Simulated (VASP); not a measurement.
# NiH12O6Cl2: results and run times by method

The system is a periodic cell of composition NiH12O6Cl2. A run at the r²SCAN level (21 atoms, 4×4×4 k mesh) finished in 12 min in VASP, with 4 MPI ranks on an AMD EPYC 7R13 (Zen 3).

Cell: 21 atoms, space group C2/m, edges of 6.212, 6.212 and 6.570 Å, angles of 116°, 116° and 69.1°, 9.55 Å³ per atom. Single points with forces, stress, populations and field gradients, computed with VASP 6.6.1. Settings: a 4×4×4 k mesh; spin-polarised.
- PBE+U (plane waves to 520 eV with PAW (Cl, H, Ni, O); U = 6 eV on Ni): 15 min with 1 MPI rank on an AMD EPYC 7R13 (Zen 3); gap 4.10 eV, pressure 0.9 GPa, largest force 0.128 eV/Å, net moment 2.00 μB
- r²SCAN (plane waves to 580 eV with PAW (Cl, H, Ni, O)): 12 min with 4 MPI ranks on an AMD EPYC 7R13 (Zen 3); gap 2.99 eV, pressure −2.0 GPa, largest force 0.401 eV/Å, net moment 2.00 μB

No cost ratio is given, since the runs differ in hardware and settings. The time of r²SCAN includes a first step with PBE, which took 3.3 min. A busy host probably lengthened the run of r²SCAN.

Each step of the r²SCAN run was launched with `mpirun -np 4 vasp_std > vasp.out`.

Times are wall-clock times, each measured once on a shared host, where other jobs can slow it. Gaps are read on the k mesh, which can miss the band edges. The results hold for the settings shown, and need not be converged.
